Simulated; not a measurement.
# The cost of calculations on C4H9NO2

C4H9NO2 (SMILES COC1COC1N) has 16 atoms, and is taken here as neutral and with spin multiplicity 1. A run at the CCSD(T)/def2-SVP level (143 basis functions) finished in 41 s, on 2 threads of an Intel Xeon Platinum 8488C (Sapphire Rapids). Every run below took under a minute.

Neighbour distances include: C–O 1.39 to 1.47 Å, C–N 1.41 Å, C–C 1.53 to 1.54 Å, N–H 1.02 Å. Single points, computed with an electronic-structure code. Each one ran with 2 threads of an Intel Xeon Platinum 8488C (Sapphire Rapids).
- MP2 (def2-TZVPP, 343 functions; 7 frozen orbitals): 14 s; energy −362.33402 hartree, correlation energy −1.35812 hartree
- CCSD(T) (def2-SVP, 143 functions; 7 frozen orbitals): 41 s; energy −361.73890 hartree, correlation energy −1.18329 hartree

No ratio is drawn from the two times, since the runs differ in settings.

Another geometry was used too. Neighbour distances include: C–O 1.39 to 1.45 Å, C–N 1.42 Å, C–C 1.53 to 1.55 Å, N–H 1.01 to 1.02 Å. Single point, run with an electronic-structure code. Settings: def2-SVP (143 functions); no search from other starts. r²SCAN-D4 took 1.8 s on 2 threads of an Intel Xeon Platinum 8488C (Sapphire Rapids). Result: energy −362.51670 hartree, HOMO–LUMO gap 7.11 eV.

The CCSD(T)/def2-SVP run was launched with `dft run input.yaml --threads 2 --pin off --max-ram 5220MiB --events-out events.jsonl --progress --plain --runs-dir runs`.

Each time is the wall time of a single run on a host shared with other jobs, which makes it rough. The times of the program are those of a development build of December 2026. Unless noted, its times include a search for a lower state from other starts. The results hold for the settings shown, and need not be converged.
